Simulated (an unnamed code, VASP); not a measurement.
# What PBE and HSE06 cost for CdGeAs2

The system is a crystal of composition CdGeAs2. A run at the HSE06 level (4 atoms, 4×4×2 k mesh) needed 26 min in VASP, with 1 MPI rank on an AMD EPYC (Zen 5).

Cell: 4 atoms, space group P-4m2, edges of 4.076, 4.076 and 6.118 Å, angles of 90°, 25.42 Å³ per atom. Single points with forces and stress, run with VASP 6.6.1. Settings: no spin polarisation.

| Method | Basis | k mesh | Gap (eV) | Pressure (GPa) | Largest force (eV/Å) | Wall time | Hardware |
| --- | --- | --- | --- | --- | --- | --- | --- |
| PBE | PAW (As, Cd, Ge_d), 520 eV | 6×6×4 | none | 2.4 | 0.080 | 52 s | 1 MPI rank, AMD EPYC (Zen 5) |
| r²SCAN | PAW (As, Cd, Ge_d), 520 eV | 6×6×4 | none | 0.1 | 0.010 | 3.1 min | 1 MPI rank, AMD EPYC (Zen 5) |
| HSE06 | PAW (As, Cd, Ge_d), 520 eV | 4×4×2 | none | 0.7 | 0.109 | 26 min | 1 MPI rank, AMD EPYC (Zen 5) |
| HSE06 | PAW (As, Cd, Ge_d), 410 eV | 4×4×4 | none | 0.1 | 0.113 | 54 min | 1 MPI rank, Intel Xeon |
| PBE0 | PAW (As, Cd, Ge_d), 410 eV | 4×4×4 | none | −0.2 | 0.124 | 1.9 h | 1 MPI rank, Intel Xeon Platinum 8488C (Sapphire Rapids) |

With matching settings and hardware, r²SCAN took about 3.6 times as long as PBE. No ratio to PBE is drawn for HSE06 (4×4×2 mesh), HSE06 (4×4×4 mesh) or PBE0, since the runs differ in hardware or settings. The times of r²SCAN, HSE06 (4×4×2 mesh), HSE06 (4×4×4 mesh) and PBE0 include a first step with PBE, which took 37 s, 19 s, 17 s and 40 s.

The cell is the same as above. Single points with forces and stress, run with the unnamed code. Settings: no spin polarisation.

| Method | Basis | k mesh | Gap (eV) | Pressure (GPa) | Largest force (eV/Å) | Notes |
| --- | --- | --- | --- | --- | --- | --- |
| PBE | PAW, 420 eV | 6×6×4 | none | 2.2 | 0.092 | also bands on a path |
| r²SCAN | PAW, 500 eV | 6×6×4 | none | 0.0 | 0.004 |  |
| HSE06 | PAW, 420 eV | 4×4×2 | none | 0.7 | 0.083 | also fields on a grid |

No ratio to PBE is drawn for r²SCAN or HSE06, since the runs differ in hardware or settings.

Starting cell: 4 atoms, space group P-4m2, edges of 4.146, 4.146 and 6.151 Å, angles of 90°, 26.44 Å³ per atom. Relaxations of cell and atoms, computed with VASP 6.6.1. Settings: a 6×6×4 k mesh; no spin polarisation.

| Method | Basis | Relaxed volume (Å³/atom) | Gap (eV) | Wall time | Hardware |
| --- | --- | --- | --- | --- | --- |
| PBEsol | PAW (As, Cd, Ge_d), 500 eV | 25.24 | none | 4.2 min | 1 MPI rank, Intel Xeon Platinum 8259CL (Cascade Lake) |
| r²SCAN | PAW (As, Cd, Ge_d), 550 eV | 25.46 | none | 10 min | 1 MPI rank, Intel Xeon 6975P-C (Granite Rapids) |

No ratio is drawn from the two times, since the runs differ in hardware and settings. The time of r²SCAN includes a first relaxation with PBE, which took 76 s.

Each step of the HSE06 (VASP, 4×4×2 mesh) run was launched with `mpirun -np 1 vasp_std > vasp.out`.

Each time is the wall time of a single run on a shared host, where other jobs can slow it. The 4×4×2 mesh is coarse, and a denser one would cost more. Results belong to these settings; their convergence is not shown here.
